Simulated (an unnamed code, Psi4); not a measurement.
# C2H3O: results and run times by method

C2H3O (SMILES C=C[O]) has 6 atoms, and is taken here as neutral and with spin multiplicity 4, which need not be its ground state. A run at the CCSD(T)/aug-cc-pVDZ level (96 basis functions) needed 64 s in the unnamed code, on 1 thread of an Arm Neoverse V2.

Neighbour distances: C–O 1.23 Å, C–C 1.42 Å, C–H 1.08 to 1.11 Å. Single points, computed with the unnamed code. Settings: aug-cc-pVDZ (96 functions); unrestricted. Each run used 1 thread of an Arm Neoverse V2.

| Method | Energy (hartree) | Correlation energy (hartree) | Wall time | Notes |
| --- | --- | --- | --- | --- |
| PBE | −152.83568 | – | 7.8 s |  |
| SVWN5 | −151.73390 | – | 4.5 s |  |
| r²SCAN | −152.94098 | – | 14 s |  |
| HF | −152.17618 | – | 3.6 s |  |
| B3LYP | −153.02055 | – | 9.0 s |  |
| CAM-B3LYP | −152.94733 | – | 11 s |  |
| PBE0 | −152.84576 | – | 9.0 s |  |
| B2PLYP | −152.86550 | – | 12 s | 3 frozen orbitals |
| MP2 | −152.56387 | −0.38769 | 3.6 s | 3 frozen orbitals |
| CCSD(T) | −152.62193 | −0.44575 | 64 s | 3 frozen orbitals |

No ratio to PBE is drawn for the higher levels, because of different settings or searches for a lower state. MP2 gives 87 % of the correlation energy of CCSD(T).

The geometry is the same as above. Single points, run with Psi4 1.11. Settings: unrestricted.

| Method | Basis | Energy (hartree) | Correlation energy (hartree) | Dipole (D) | Notes |
| --- | --- | --- | --- | --- | --- |
| M06-L | aug-cc-pVDZ (96 functions) | −152.99377 | – | 1.25 | also forces |
| B3LYP | aug-cc-pVDZ (96 functions) | −153.02055 | – | 1.22 | also forces |
| DSD-PBEP86 | aug-cc-pVDZ (96 functions) | −152.70667 | – | – | 3 frozen orbitals; density fitting for correlation |
| MP3 | aug-cc-pVDZ (96 functions) | −152.59717 | −0.42099 | – | 3 frozen orbitals |
| CCSD | 6-31+G* (63 functions) | −152.55103 | −0.39509 | – | 3 frozen orbitals; Cartesian functions |

The CCSD(T)/aug-cc-pVDZ run was launched with `dft run run.yaml --threads 1 --pin off --max-ram 2610MiB --events-out events.jsonl --progress --plain --runs-dir runs`.

Times are wall-clock times, each measured once on a shared host, where other jobs can slow it. The unnamed code was a development build of December 2026, and later builds may differ in speed. Unless noted, its times include a search for a lower state from other starts. Results belong to these settings; their convergence is not shown here.
